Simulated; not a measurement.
# How long does B2PLYP take for Si3Te2?

Si3Te2 has 5 atoms, and is taken here as neutral and with spin multiplicity 5, which need not be its ground state. A run at the B2PLYP/def2-TZVP level (211 basis functions) needed 14 s, on 4 threads of an Arm Neoverse V2, building on an earlier run.

Neighbour distances: Te–Te 3.38 Å, Si–Te 2.66 Å, Si–Si 2.41 to 2.42 Å. Single points, run with an electronic-structure code. Settings: unrestricted; no search from other starts. Hardware for each run: 4 threads of an Arm Neoverse V2.

| Method | Basis | Energy (hartree) | Wall time | Notes |
| --- | --- | --- | --- | --- |
| PBE-D4 | def2-TZVP (211 functions) | −1404.11877 | 4.9 s | core potential; started from an earlier run |
| r²SCAN-D4 | def2-TZVP (211 functions) | −1404.67473 | 14 s | core potential; started from an earlier run |
| HF | STO-3G (81 functions) | −13951.05013 | 1.8 s |  |
| PBE0-D4 | def2-TZVP (211 functions) | −1404.21440 | 11 s | core potential; started from an earlier run |
| ωB97M-V | def2-TZVP (211 functions) | −1404.41025 | 27 s | core potential; started from an earlier run |
| B2PLYP | def2-TZVP (211 functions) | −1403.81232 | 14 s | 23 frozen orbitals; core potential; started from an earlier run |

No ratio to PBE-D4/def2-TZVP is drawn for the higher levels, because of a start from an earlier run.

The B2PLYP/def2-TZVP run was launched with `dft run in.yaml --threads 4 --pin off --events-out ev --progress --plain --max-ram 4787MiB`.

Each time is the wall time of a single run on a host shared with other jobs, which makes it rough. The times of the program are those of a development build of December 2026. The results hold for the settings shown, and need not be converged.
